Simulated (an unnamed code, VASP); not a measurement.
# Timings for InBiTe3: PBEsol and r²SCAN

The system is a crystal of composition InBiTe3. A relaxation of cell and atoms at the r²SCAN+rVV10 level (10 atoms, 4×4×4 k mesh) took 5.1 min in the unnamed code, on 4 threads of an Arm Neoverse N1.

Starting cell: 10 atoms, space group R-3, edges of 8.152 Å, angles of 55.8°, 34.57 Å³ per atom. Relaxation of cell and atoms, computed with the unnamed code. Settings: plane waves to 500 eV with PAW; a 4×4×4 k mesh; no spin polarisation. r²SCAN+rVV10 took 5.1 min on 4 threads of an Arm Neoverse N1. Result: relaxed volume 34.86 Å³/atom, gap 0.51 eV.

The cell is the same as at the start above. Single point with forces and stress, computed with VASP 6.6.1. Settings: plane waves to 500 eV with PAW (Bi_d, In_d, Te); a 4×4×4 k mesh; no spin polarisation; PBEsol with 1 MPI rank on an AMD EPYC (Zen 5). Result: gap 0.29 eV, pressure 0.0 GPa, largest force 0.009 eV/Å.

The r²SCAN+rVV10 run was launched with `dft run input.yaml --threads 4 --pin off --max-ram 4608MiB --backend cpu --events-out ev --progress --plain --runs-dir out`.

Times are wall-clock times, each measured once on a host shared with other jobs, which makes it rough. The times of the unnamed code are those of a development build of December 2026. Gaps are read on the k mesh, which can miss the band edges. Results belong to these settings; their convergence is not shown here.
